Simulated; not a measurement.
Timings for AlGeH6: PBE, CCSDT(Q) and more

AlGeH6 has 8 atoms, and is taken here as neutral and with spin multiplicity 2. A run at the CCSDT(Q)/cc-pVDZ level (75 basis functions) needed 11 s, on one NVIDIA H100 GPU and 2 threads of an AMD EPYC 7R13 (Zen 3). Every run below took under a minute.

Neighbour distances: Ge–H 1.53 to 1.54 Å, Al–H 1.59 Å. No bond of normal length joins AlH2 and GeH4, which come within 2.43 Å. The geometry need not be a minimum. Single points, run with an electronic-structure code. Settings: cc-pVDZ (75 functions).

Method         Energy (hartree)  Correlation energy (hartree)  Dipole (D)  Wall time  Hardware                                            Notes
PBE            −2322.42588       –                             –           4.5 s      1 thread, AMD EPYC 7R13 (Zen 3)                     unrestricted
revPBE         −2322.68769       –                             –           4.5 s      1 thread, AMD EPYC 7R13 (Zen 3)                     unrestricted
r²SCAN         −2322.85536       –                             0.60        12 s       1 thread, AMD EPYC 7R13 (Zen 3)                     unrestricted; also forces
HF             −2320.65218       –                             –           1.9 s      1 thread, AMD EPYC 7R13 (Zen 3)                     unrestricted
B3LYP          −2322.97794       –                             –           3.1 s      1 thread, AMD EPYC 7R13 (Zen 3)                     unrestricted
PBE0           −2322.51561       –                             0.62        3.9 s      1 thread, AMD EPYC 7R13 (Zen 3)                     unrestricted; also forces
ωB97M-V        −2322.73287       –                             0.89        14 s       1 thread, AMD EPYC 7R13 (Zen 3)                     unrestricted; also forces
B2PLYP         −2322.34380       –                             –           3.9 s      1 thread, AMD EPYC 7R13 (Zen 3)                     19 frozen orbitals; unrestricted
RPA@PBE        −2321.01754       −0.39857                      –           6.0 s      1 thread, AMD EPYC 7R13 (Zen 3)                     19 frozen orbitals; unrestricted
MRCISD+Q(3,3)  −2320.87896       –                             –           3.9 s      1 × NVIDIA H100 + 2 threads, AMD EPYC 7R13 (Zen 3)  frozen core; restricted open-shell
CCSD(T)        −2320.87907       −0.22689                      –           15 s       1 thread, AMD EPYC 7R13 (Zen 3)                     19 frozen orbitals; unrestricted; also forces
CCSDT(Q)       −2320.88028       −0.22809                      –           11 s       1 × NVIDIA H100 + 2 threads, AMD EPYC 7R13 (Zen 3)  19 frozen orbitals; unrestricted

No ratio to PBE is drawn for the higher levels, because of different hardware or settings or searches for a lower state. CCSDT(Q) lies 1.21 millihartree below CCSD(T).

The CCSDT(Q) run was launched with:
    dft run in.yaml --threads 2 --pin off --events-out ev --progress --plain --max-ram 16896MiB --backend cuda --devices 0, --max-vram 18GiB

Each time is the wall time of a single run on a host shared with other jobs, which makes it rough. Other jobs may have used the GPU too. The program was a development build of December 2026, and later builds may differ in speed. Unless noted, its times include a search for a lower state from other starts. Results belong to these settings; their convergence is not shown here.
